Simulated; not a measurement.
# CH9AlSiSn: results and run times by method

CH9AlSiSn (SMILES C[SiH2][AlH][SnH3]) has 13 atoms, and is taken here as neutral and with spin multiplicity 1. A run at the CCSD(T)/def2-TZVPP level (291 basis functions) took 5.2 min, on 4 threads of an Arm Neoverse V1. Every run below took under ten minutes.

Neighbour distances include: Al–Sn 2.67 Å, Al–Si 2.46 Å, Si–C 1.88 Å, Sn–H 1.71 to 1.72 Å. Single points, run with an electronic-structure code. Settings: core potential. Each run used 4 threads of an Arm Neoverse V1.

| Method | Basis | Energy (hartree) | Correlation energy (hartree) | HOMO–LUMO gap (eV) | Dipole (D) | Wall time | Notes |
| --- | --- | --- | --- | --- | --- | --- | --- |
| PBE-D4 | def2-TZVPP (291 functions) | −789.39651 | – | 2.87 | 0.95 | 3.6 s | also forces |
| r²SCAN-D4 | def2-TZVPP (291 functions) | −789.75069 | – | 3.26 | 0.95 | 7.0 s | also forces |
| B3LYP-D4 | def2-TZVPP (291 functions) | −789.89725 | – | 4.20 | 0.96 | 7.5 s | also forces |
| PBE0-D4 | def2-TZVPP (291 functions) | −789.47431 | – | 4.55 | – | 4.4 s |  |
| ωB97X-V | def2-TZVPP (291 functions) | −789.63807 | – | 8.53 | – | 12 s |  |
| B2PLYP | def2-TZVPP (291 functions) | −789.25205 | – | – | – | 8.5 s | 15 frozen orbitals |
| MP2 | def2-QZVPP (549 functions) | −788.30341 | −0.96089 | – | – | 32 s | 15 frozen orbitals |
| CCSD(T) | def2-TZVPP (291 functions) | −788.13004 | −0.80680 | – | – | 5.2 min | 15 frozen orbitals |

At the same numerical settings on the same kind of machine, r²SCAN-D4/def2-TZVPP took about 2.0 times as long as PBE-D4/def2-TZVPP, and B3LYP-D4/def2-TZVPP about 2.1 times. No ratio to PBE-D4/def2-TZVPP is drawn for the other higher levels, since the runs differ in settings.

The CCSD(T)/def2-TZVPP run was launched with `dft run in.yaml --threads 4 --pin off --events-out ev --progress --plain --max-ram 10444MiB`.

Times are wall-clock times, each measured once on a shared host, where other jobs can slow it. The program was a development build of December 2026, and later builds may differ in speed. Unless noted, its times include a search for a lower state from other starts. The results hold for the settings shown, and need not be converged.
